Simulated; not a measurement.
# What PBE and r²SCAN cost for Al2Te3

The system is a crystal of composition Al2Te3. A run at the r²SCAN level (5 atoms, 8×8×8 k mesh) needed 38 s, on 1 thread of an Intel Xeon 6975P-C (Granite Rapids). Every run below took under five minutes.

Cell: 5 atoms, space group Imm2, edges of 7.402 Å, angles of 146.9°, 60.8° and 130.5°, 33.37 Å³ per atom. Single points with forces and stress, run with an electronic-structure code. Settings: an 8×8×8 k mesh; no spin polarisation. Each one ran with 1 thread of an Intel Xeon 6975P-C (Granite Rapids).
- PBE (plane waves to 420 eV with PAW; also bands on a path, DOS, Bader charges, populations and fields on a grid): 2.6 min; gap 0.99 eV, pressure 0.0 GPa, largest force 0.004 eV/Å
- r²SCAN (plane waves to 500 eV with PAW): 38 s; gap 1.39 eV, pressure −1.0 GPa, largest force 0.178 eV/Å

No ratio is drawn from the two times, since the runs differ in settings.

The r²SCAN run was launched with `dft run input.yaml --threads 1 --pin off --max-ram 2560MiB --backend cpu --events-out ev --progress --plain --runs-dir out`.

Times are wall-clock times, each measured once on a host shared with other jobs, which makes it rough. The times of the program are those of a development build of December 2026. Gaps are read on the k mesh, which can miss the band edges. Results belong to these settings; their convergence is not shown here.
